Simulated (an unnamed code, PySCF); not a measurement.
# What CCSD(T) cost for C4H6N2O2Si

C4H6N2O2Si (SMILES O=C(O)c1cncn1[SiH3]) has 15 atoms, and is taken here as neutral and with spin multiplicity 1. A run at the CCSD(T)/def2-SVP level (160 basis functions) finished in 59 s in the unnamed code, on 4 threads of an Arm Neoverse V2.

Neighbour distances include: Si–N 1.77 Å, C–O 1.22 to 1.33 Å, C–N 1.31 to 1.37 Å, C–C 1.38 to 1.43 Å. NMR calculations, computed with PySCF 2.14.0 (with in-house routines). Settings: density fitting. Hardware for each run: 1 thread of an Arm Neoverse V1.

| Method | Basis | Mean C shielding (ppm) | Mean H shielding (ppm) | HOMO–LUMO gap (eV) | Notes |
| --- | --- | --- | --- | --- | --- |
| KT3 | def2-SVP (160 functions) | 63.0 | 25.95 | 4.09 |  |
| B3LYP | def2-SVPD (238 functions) | 50.6 | 25.64 | 5.44 |  |
| PBE0 | pcSseg-1 (190 functions) | 38.0 | 25.44 | 5.94 | also field gradients |

No ratio to KT3/def2-SVP is drawn for B3LYP/def2-SVPD or PBE0/pcSseg-1, since the runs differ in settings.

Another geometry was used too. Neighbour distances include: Si–N 1.80 Å, C–O 1.22 to 1.33 Å, C–N 1.32 to 1.38 Å, C–C 1.38 to 1.45 Å. Single points, run with the unnamed code. Each run used 4 threads of an Arm Neoverse V2.

| Method | Basis | Energy (hartree) | Correlation energy (hartree) | Wall time | Notes |
| --- | --- | --- | --- | --- | --- |
| MP2 | def2-TZVPP (374 functions) | −704.34631 | −1.60849 | 12 s | 13 frozen orbitals |
| CCSD(T) | def2-SVP (160 functions) | −703.54704 | −1.39134 | 59 s | 13 frozen orbitals |

No cost ratio is given, since the runs differ in settings.

Neighbour distances include: Si–N 1.77 Å, C–O 1.22 to 1.33 Å, C–N 1.31 to 1.37 Å, C–C 1.38 to 1.43 Å. Single point, computed with the unnamed code. Settings: def2-SVP (160 functions); no search from other starts. r²SCAN-D4 took 2.3 s on 4 threads of an Arm Neoverse V2. Result: energy −704.87437 hartree.

The CCSD(T)/def2-SVP run was launched with `dft run input.yaml --threads 4 --pin off --max-ram 7830MiB --events-out events.jsonl --progress --plain --runs-dir runs`.

Each time is the wall time of a single run on a shared host, where other jobs can slow it. The times of the unnamed code are those of a development build of December 2026. Unless noted, its times include a search for a lower state from other starts. The results hold for the settings shown, and need not be converged.
